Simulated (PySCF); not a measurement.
# C7H8ClN at 2 levels of theory: results, times and hardware

C7H8ClN (SMILES CNc1ccccc1Cl) has 17 atoms, and is taken here as neutral and with spin multiplicity 1. An NMR calculation at the PBE0/pcSseg-1 level (200 basis functions) finished in 34 s in PySCF, on 1 thread of an Arm Neoverse V1.

Neighbour distances include: C–Cl 1.74 Å, C–N 1.36 to 1.44 Å, C–C 1.38 to 1.40 Å, N–H 1.01 Å. NMR calculations, computed with PySCF 2.14.0 (with in-house routines). Settings: density fitting. Each one ran with 1 thread of an Arm Neoverse V1.
- LDA (3-21G, 101 functions; continuum solvent, dimethylsulfoxide): 6.5 s; mean C shielding 108.7 ppm, mean H shielding 27.55 ppm, HOMO–LUMO gap 3.68 eV
- PBE0 (pcSseg-1, 200 functions; also field gradients): 34 s; mean C shielding 72.0 ppm, mean H shielding 26.52 ppm, HOMO–LUMO gap 5.58 eV

No cost ratio is given, since the runs differ in settings.

Times are wall-clock times, each measured once on a shared host, where other jobs can slow it. Results belong to these settings; their convergence is not shown here.
